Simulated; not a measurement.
# The cost of calculations on SiH8O2

SiH8O2 has 11 atoms, and is taken here as neutral and with spin multiplicity 1. A run at the CCSD(T)/def2-TZVPP level (216 basis functions) finished in 87 s, on 4 threads of an AMD EPYC.

Neighbour distances: Si–O 1.66 Å, Si–H 1.48 to 1.49 Å, O–H 0.96 to 0.97 Å, H–H 0.75 Å. No bond of normal length joins SiH4O, H2 and H2O, which come within 1.93 Å. The geometry need not be a minimum. Single points, run with an electronic-structure code. Each run used 4 threads of an AMD EPYC.

| Method | Basis | Energy (hartree) | Correlation energy (hartree) | HOMO–LUMO gap (eV) | Wall time | Notes |
| --- | --- | --- | --- | --- | --- | --- |
| BLYP-D4 | def2-TZVPP (216 functions) | −444.81110 | – | – | 2.4 s |  |
| PBE-D4 | def2-TZVPP (216 functions) | −444.51611 | – | – | 2.4 s |  |
| B97M-V | def2-TZVPP (216 functions) | −444.71668 | – | – | 9.0 s |  |
| r²SCAN-D4 | def2-TZVPP (216 functions) | −444.73532 | – | – | 4.3 s |  |
| HF | STO-3G (27 functions) | −437.85277 | – | – | 0.31 s |  |
| B3LYP-D4 | def2-TZVPP (216 functions) | −444.88747 | – | – | 3.4 s |  |
| PBE0-D4 | def2-TZVPP (216 functions) | −444.55111 | – | 8.07 | 3.2 s |  |
| ωB97M-V | def2-TZVPP (216 functions) | −444.74676 | – | – | 8.1 s |  |
| PBE-QIDH | def2-TZVPP (216 functions) | −444.44967 | – | – | 6.0 s | 7 frozen orbitals |
| MP2 | def2-QZVPP (424 functions) | −444.15418 | −0.72648 | – | 24 s | 7 frozen orbitals |
| RPA@PBE | def2-TZVPP (216 functions) | −444.49596 | −1.12641 | – | 6.5 s | 7 frozen orbitals |
| CCSD(T) | def2-TZVPP (216 functions) | −444.14135 | −0.73143 | – | 87 s | 7 frozen orbitals |

With matching settings and hardware, PBE-QIDH/def2-TZVPP took about 2.5 times as long as PBE-D4/def2-TZVPP, RPA@PBE/def2-TZVPP about 2.7 times and CCSD(T)/def2-TZVPP about 36 times. No ratio to PBE-D4/def2-TZVPP is drawn for MP2/def2-QZVPP, since the runs differ in settings.

The CCSD(T)/def2-TZVPP run was launched with `dft run in.yaml --threads 4 --pin off --events-out ev --progress --plain --max-ram 9574MiB`.

Times are wall-clock times, each measured once on a shared host, where other jobs can slow it. The times of the program are those of a development build of December 2026. Unless noted, its times include a search for a lower state from other starts. The results hold for the settings shown, and need not be converged.
